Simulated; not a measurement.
# C5H4FNS at 2 levels of theory: results, times and hardware

C5H4FNS (SMILES Fc1ccc(S)cn1) has 12 atoms, and is taken here as neutral and with spin multiplicity 3, which need not be its ground state. A run at the PBE0/def2-SVPD level (202 basis functions) took 28 s, on 4 threads of an Arm Neoverse V1. Every run below took under a minute.

Neighbour distances include: C–S 1.77 Å, C–F 1.34 Å, C–N 1.32 to 1.34 Å, C–C 1.40 to 1.41 Å. Single point, run with an electronic-structure code. Settings: def2-SVPD (202 functions); unrestricted. PBE0 took 28 s on 4 threads of an Arm Neoverse V1. Result: energy −744.71046 hartree.

Another geometry was used too. Neighbour distances include: C–S 1.76 Å, C–F 1.34 Å, C–N 1.31 to 1.32 Å, C–C 1.38 to 1.39 Å. Single point, computed with an electronic-structure code. Settings: def2-SVP (136 functions); unrestricted; no search from other starts. r²SCAN-D4 took 7.2 s on 2 threads of an Arm Neoverse V2. Result: energy −744.99651 hartree.

The PBE0/def2-SVPD run was launched with `dft run input.yaml --threads 4 --pin off --max-ram 7830MiB --events-out events.jsonl --progress --plain --runs-dir runs`.

Each time is the wall time of a single run on a shared host, where other jobs can slow it. The program was a development build of December 2026, and later builds may differ in speed. Unless noted, its times include a search for a lower state from other starts. Results belong to these settings; their convergence is not shown here.
